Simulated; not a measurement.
What PBEsol and HSE06 cost for VSi127C128

The system is a supercell of composition VSi127C128 with a charge of −1 per cell. A run at the HSE06 level (256 atoms, 1×1×1 shifted k mesh) needed 3.4 min, on one NVIDIA GB200 GPU and 8 threads of an Arm Neoverse V2.

Cell: 256 atoms, edges of 12.312, 10.663 and 20.152 Å, angles of 90°, 10.33 Å³ per atom. Single point with forces, populations and analysis of states, computed with an electronic-structure code. Settings: plane waves to 420 eV with PAW; a 1×1×1 shifted k mesh; no spin polarisation; symmetry off. HSE06 took 3.4 min on one NVIDIA GB200 GPU and 8 threads of an Arm Neoverse V2. Result: gap 1.18 eV, largest force 0.804 eV/Å.

The forces show that the atoms are well away from equilibrium.

Starting cell: 256 atoms, edges of 12.312, 10.663 and 20.152 Å, angles of 90°, 10.33 Å³ per atom. Its atoms' positions may differ from those above. Relaxation of the atoms, computed with an electronic-structure code. Further output: populations. Settings: plane waves to 420 eV with PAW; a 1×1×1 shifted k mesh; no spin polarisation; symmetry off. PBEsol took 21 s on one NVIDIA GB200 GPU and 8 threads of an Arm Neoverse V2. Result: gap 0.01 eV.

The HSE06 run was launched with:
    dft run in.yaml --threads 8 --pin off --max-ram 118750MiB --runs-dir r --events-out ev --progress --plain --backend cuda --devices 0, --max-vram 170GiB

Each time is the wall time of a single run on a shared host, where other jobs can slow it. Other jobs may have used the GPU too. The program was a development build of December 2026, and later builds may differ in speed. Gaps lie between the cell's highest filled and lowest empty level on the k mesh. Results belong to these settings; their convergence is not shown here.
